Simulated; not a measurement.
# What BLYP and CCSD(T) cost for CH2ClFO2Si

CH2ClFO2Si (SMILES O[Si]1(F)OC1Cl) has 8 atoms, and is taken here as neutral and with spin multiplicity 1. A run at the CCSD(T)/def2-TZVPP level (236 basis functions) took 1.8 min, on 4 threads of an AMD EPYC 7B13 (Zen 3).

Neighbour distances include: Si–F 1.57 Å, C–Cl 1.76 Å, Si–O 1.61 to 1.63 Å, Si–C 1.79 Å. Single points, run with an electronic-structure code. Each run used 4 threads of an AMD EPYC 7B13 (Zen 3).

| Method | Basis | Energy (hartree) | Correlation energy (hartree) | HOMO–LUMO gap (eV) | Dipole (D) | Wall time | Notes |
| --- | --- | --- | --- | --- | --- | --- | --- |
| BLYP-D4 | def2-TZVPP (236 functions) | −1039.52751 | – | 5.12 | – | 1.6 s |  |
| revPBE-D4 | def2-TZVPP (236 functions) | −1039.33600 | – | 5.24 | – | 1.4 s |  |
| B97M-V | def2-TZVPP (236 functions) | −1039.28504 | – | 5.83 | – | 6.0 s |  |
| r²SCAN-D4 | def2-TZVPP (236 functions) | −1039.37335 | – | 5.91 | 1.07 | 3.2 s | also forces |
| HSE06-D4 | def2-TZVPP (236 functions) | −1038.96494 | – | 6.75 | – | 2.7 s |  |
| PBE0-D4 | def2-TZVPP (236 functions) | −1038.99171 | – | 7.53 | – | 2.5 s |  |
| r²SCAN0-D4 | def2-TZVPP (236 functions) | −1039.32242 | – | 8.00 | – | 3.8 s |  |
| B2PLYP | def2-TZVPP (236 functions) | −1039.13249 | – | – | – | 4.1 s | 14 frozen orbitals |
| MP2 | def2-QZVPP (428 functions) | −1038.21030 | −1.28360 | – | – | 14 s | 14 frozen orbitals |
| RPA@PBE | def2-TZVPP (236 functions) | −1038.62964 | −1.81675 | – | – | 3.7 s | 14 frozen orbitals |
| CCSD(T) | def2-TZVPP (236 functions) | −1038.14074 | −1.25018 | – | – | 1.8 min | 14 frozen orbitals |

On like hardware and at like settings, B2PLYP/def2-TZVPP took about 2.6 times as long as BLYP-D4/def2-TZVPP, RPA@PBE/def2-TZVPP about 2.4 times and CCSD(T)/def2-TZVPP about 69 times. No ratio to BLYP-D4/def2-TZVPP is drawn for r²SCAN-D4/def2-TZVPP or MP2/def2-QZVPP, since the runs differ in settings.

The CCSD(T)/def2-TZVPP run was launched with `dft run in.yaml --threads 4 --pin off --events-out ev --progress --plain --max-ram 10444MiB`.

Times are wall-clock times, each measured once on a host shared with other jobs, which makes it rough. The times of the program are those of a development build of December 2026. Unless noted, its times include a search for a lower state from other starts. Results belong to these settings; their convergence is not shown here.
